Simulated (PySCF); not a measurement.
# Timings for C6H8O: KT2, B3LYP and more

C6H8O (SMILES CC=C1C=C1OC) has 15 atoms, and is taken here as neutral and with spin multiplicity 1. An NMR calculation at the B3LYP/pcSseg-1 level (159 basis functions) needed 34 s in PySCF, on 1 thread of an Arm Neoverse V1. Every run below took under a minute.

Neighbour distances: C–O 1.32 to 1.42 Å, C–C 1.31 to 1.50 Å, C–H 1.06 to 1.09 Å. NMR calculations, computed with PySCF 2.14.0 (with in-house routines). Settings: density fitting.
- KT2 (6-31G, 79 functions; continuum solvent, acetonitrile; also field gradients and a triplet excitation): 8.9 s on 1 thread of an Arm Neoverse V1; mean C shielding 122.4 ppm, mean H shielding 29.35 ppm, HOMO–LUMO gap 3.89 eV
- B3LYP (pcSseg-1, 159 functions): 34 s on 1 thread of an Arm Neoverse V1; mean C shielding 93.8 ppm, mean H shielding 28.35 ppm, HOMO–LUMO gap 5.34 eV
- PBE0 (pcSseg-1, 159 functions; also field gradients): 43 s on 1 thread of an Intel Xeon at 2.7 GHz; mean C shielding 99.4 ppm, mean H shielding 28.24 ppm, HOMO–LUMO gap 5.79 eV

No ratio to KT2/6-31G is drawn for B3LYP/pcSseg-1 or PBE0/pcSseg-1, since the runs differ in hardware or settings.

Each time is the wall time of a single run on a shared host, where other jobs can slow it. The results hold for the settings shown, and need not be converged.
